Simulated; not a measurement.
# The cost of calculations on Ge19PH28

Ge19PH28 has 48 atoms, and is taken here with a charge of +2 and with spin multiplicity 2. A run at the PBE0-D4/def2-TZVP level (1117 basis functions) finished in 38 s, on one NVIDIA H100 GPU and 11 threads of an AMD EPYC 7R13 (Zen 3). Every run below took under a minute.

Neighbour distances: Ge–Ge 2.45 to 2.46 Å, Ge–P 2.37 to 2.38 Å, Ge–H 1.55 to 1.56 Å, P–H 1.43 Å. Single points, computed with an electronic-structure code. Settings: def2-TZVP (1117 functions); unrestricted; no search from other starts; density fitting. Each run used one NVIDIA H100 GPU and 11 threads of an AMD EPYC 7R13 (Zen 3).
- PBE-D4 (started from an earlier run): 17 s; energy −39815.06448 hartree
- BHLYP-D4 (started from an earlier run): 51 s; energy −39820.84936 hartree
- PBE0-D4: 38 s; energy −39816.13291 hartree

No ratio to PBE-D4 is drawn for BHLYP-D4 or PBE0-D4, because of different settings or a start from an earlier run.

The PBE0-D4 run was launched with `dft run in.yaml --threads 11 --pin off --events-out ev --progress --plain --max-ram 174080MiB --backend cuda --devices 0, --max-vram 75GiB`.

Times are wall-clock times, each measured once on a shared host, where other jobs can slow it. The program was a development build of December 2026, and later builds may differ in speed. The results hold for the settings shown, and need not be converged.
